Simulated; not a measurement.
# What r²SCAN and CCSD(T) cost for C4H8F2Se

C4H8F2Se (SMILES CCC(F)(F)[Se]C) has 15 atoms, and is taken here as neutral and with spin multiplicity 1. A run at the CCSD(T)/def2-SVP level (156 basis functions) needed 34 s, on 4 threads of an Intel Xeon Platinum 8375C (Ice Lake).

Neighbour distances: C–Se 1.95 to 1.98 Å, C–F 1.36 to 1.37 Å, C–C 1.51 to 1.52 Å, C–H 1.10 Å. Single points, run with an electronic-structure code. Each run used 4 threads of an Intel Xeon Platinum 8375C (Ice Lake).

| Method | Basis | Energy (hartree) | Correlation energy (hartree) | Wall time | Notes |
| --- | --- | --- | --- | --- | --- |
| MP2 | def2-TZVPP (346 functions) | −2756.45991 | −1.46589 | 7.5 s | 15 frozen orbitals |
| CCSD(T) | def2-SVP (156 functions) | −2755.53253 | −1.26049 | 34 s | 15 frozen orbitals |

No cost ratio is given, since the runs differ in settings.

Another geometry was used too. Neighbour distances: C–Se 1.95 to 2.00 Å, C–F 1.35 to 1.36 Å, C–C 1.52 Å, C–H 1.09 Å. Single point, run with an electronic-structure code. Settings: def2-SVP (156 functions); no search from other starts. r²SCAN-D4 took 1.4 s on 4 threads of an Intel Xeon Platinum 8375C (Ice Lake). Result: energy −2757.73376 hartree.

The CCSD(T)/def2-SVP run was launched with `dft run input.yaml --threads 4 --pin off --max-ram 7830MiB --events-out events.jsonl --progress --plain --runs-dir runs`.

Times are wall-clock times, each measured once on a host shared with other jobs, which makes it rough. The program was a development build of December 2026, and later builds may differ in speed. Unless noted, its times include a search for a lower state from other starts. Results belong to these settings; their convergence is not shown here.
